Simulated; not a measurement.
# Timings for C2H3FZn: HF and r²SCAN

C2H3FZn has 7 atoms, and is taken here as neutral and with spin multiplicity 1. A run at the r²SCAN-D4/def2-SVP level (88 basis functions) took 4.2 s, on 2 threads of an AMD EPYC (Zen 3). Every run below took under ten seconds.

Neighbour distances: Zn–C 2.39 Å, C–F 1.37 Å, C–C 1.34 Å, C–H 1.07 to 1.08 Å. Single points, computed with an electronic-structure code. Each run used 2 threads of an AMD EPYC (Zen 3).
- r²SCAN-D4 (def2-SVP, 88 functions; no search from other starts): 4.2 s; energy −1956.68716 hartree
- HF (STO-3G, 36 functions): 9.3 s; energy −1931.69139 hartree

No ratio is drawn from the two times, since the runs differ in settings.

The r²SCAN-D4/def2-SVP run was launched with `dft run input.yaml --threads 2 --pin off --max-ram 4350MiB --events-out events.jsonl --progress --plain --runs-dir runs`.

Each time is the wall time of a single run on a shared host, where other jobs can slow it. The times of the program are those of a development build of December 2026. Unless noted, its times include a search for a lower state from other starts. The results hold for the settings shown, and need not be converged.
